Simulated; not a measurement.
# What PBE and HSE06 cost for MgAl36N36

The system is a supercell of composition MgAl36N36 with a charge of +1 per cell. A run at the HSE06 level (73 atoms, 1×1×1 shifted k mesh) needed 69 s, on 8 threads of an AMD EPYC 9R45 (Zen 5), building on an earlier run. Every run below took under five minutes.

Cell: 73 atoms, edges of 9.389, 9.389 and 10.035 Å, angles of 90°, 90° and 120°, 10.49 Å³ per atom. Single points with forces, run with an electronic-structure code. Settings: spin-polarised; total moment held. Hardware for each run: 8 threads of an AMD EPYC 9R45 (Zen 5).

| Method | Basis | k mesh | Gap (eV) | Largest force (eV/Å) | Net moment (μB) | Wall time | Notes |
| --- | --- | --- | --- | --- | --- | --- | --- |
| PBE | PAW (an earlier set), 420 eV | 2×2×2 shifted | 0.30 | 0.152 | 1.00 | 18 s | started from an earlier run; also populations, field gradients and analysis of states |
| r²SCAN | PAW (an earlier set), 500 eV | 1×1×1 shifted | 1.10 | 0.268 | 1.00 | 9.8 s |  |
| HSE06 | PAW (an earlier set), 420 eV | 1×1×1 shifted | 1.41 | 0.227 | 1.00 | 69 s | started from an earlier run; also populations, field gradients and analysis of states |

No ratio to PBE is drawn for r²SCAN or HSE06, since the runs differ in settings.

The HSE06 run was launched with `dft run input.yaml --threads 8 --pin off --max-ram 19783MiB --backend cpu --events-out ev --progress --plain --runs-dir out`.

Each time is the wall time of a single run on a shared host, where other jobs can slow it. The program was a development build of December 2026, and later builds may differ in speed. With spin, its times can include a search for a lower state. Gaps lie between the cell's highest filled and lowest empty level on the k mesh. The 1×1×1 mesh is coarse, and a denser one would cost more. Results belong to these settings; their convergence is not shown here.
